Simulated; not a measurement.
# C2HF2MgO: results and run times by method

C2HF2MgO (SMILES FC=[C+][O][Mg][F]) has 7 atoms, and is taken here with a charge of +1 and with spin multiplicity 1. A run at the MP2/def2-TZVPP level (201 basis functions) needed 4.5 s, on 2 threads of an Intel Xeon at 2.7 GHz.

Neighbour distances include: Mg–F 1.74 Å, Mg–O 1.96 Å, C–F 1.32 Å, C–O 1.19 Å. Single points, run with an electronic-structure code. Each run used 2 threads of an Intel Xeon at 2.7 GHz.
- PBE0 (def2-TZVPD, 238 functions; also forces): 7.2 s; energy −551.22561 hartree, HOMO–LUMO gap 4.48 eV
- MP2 (def2-TZVPP, 201 functions; 6 frozen orbitals): 4.5 s; energy −550.78526 hartree, correlation energy −1.20046 hartree
- CCSD(T) (def2-SVP, 93 functions; 6 frozen orbitals): 11 s; energy −549.94150 hartree, correlation energy −0.85924 hartree

No ratio to PBE0/def2-TZVPD is drawn for MP2/def2-TZVPP or CCSD(T)/def2-SVP, since the runs differ in settings.

Another geometry was used too. Neighbour distances include: Mg–F 1.72 Å, Mg–O 2.09 Å, C–F 1.31 Å, C–O 1.17 Å. Single point, computed with an electronic-structure code. Settings: def2-SVP (93 functions); no search from other starts. r²SCAN-D4 took 1.6 s on 2 threads of an Intel Xeon at 2.7 GHz. Result: energy −550.98844 hartree.

The MP2/def2-TZVPP run was launched with `dft run input.yaml --threads 2 --pin off --max-ram 4350MiB --events-out events.jsonl --progress --plain --runs-dir runs`.

Times are wall-clock times, each measured once on a host shared with other jobs, which makes it rough. The program was a development build of December 2026, and later builds may differ in speed. Unless noted, its times include a search for a lower state from other starts. The results hold for the settings shown, and need not be converged.
